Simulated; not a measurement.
# The cost of calculations on SiSbNS

SiSbNS (SMILES [S-][N+]1=[Si]=[Sb]1) has 4 atoms, and is taken here as neutral and with spin multiplicity 3, which need not be its ground state. A run at the r²SCAN-D4/def2-SVP level (76 basis functions) finished in 6.3 s, on 1 thread of an Arm Neoverse V1.

Neighbour distances: Si–Sb 2.65 Å, Sb–N 2.37 Å, N–S 1.60 Å, Si–N 1.66 Å. Single points, computed with an electronic-structure code. Settings: unrestricted. Each run used 1 thread of an Arm Neoverse V1.
- r²SCAN-D4 (def2-SVP, 76 functions; no search from other starts; core potential): 6.3 s; energy −982.38738 hartree
- HF (STO-3G, 50 functions): 6.9 s; energy −6983.81753 hartree

No cost ratio is given, since the runs differ in settings. ⟨S²⟩ of the unrestricted determinant reaches 2.31, against 2.00 for a pure spin state.

The r²SCAN-D4/def2-SVP run was launched with `dft run input.yaml --threads 1 --pin off --max-ram 2610MiB --events-out events.jsonl --progress --plain --runs-dir runs`.

Times are wall-clock times, each measured once on a shared host, where other jobs can slow it. The program was a development build of December 2026, and later builds may differ in speed. Unless noted, its times include a search for a lower state from other starts. The results hold for the settings shown, and need not be converged.
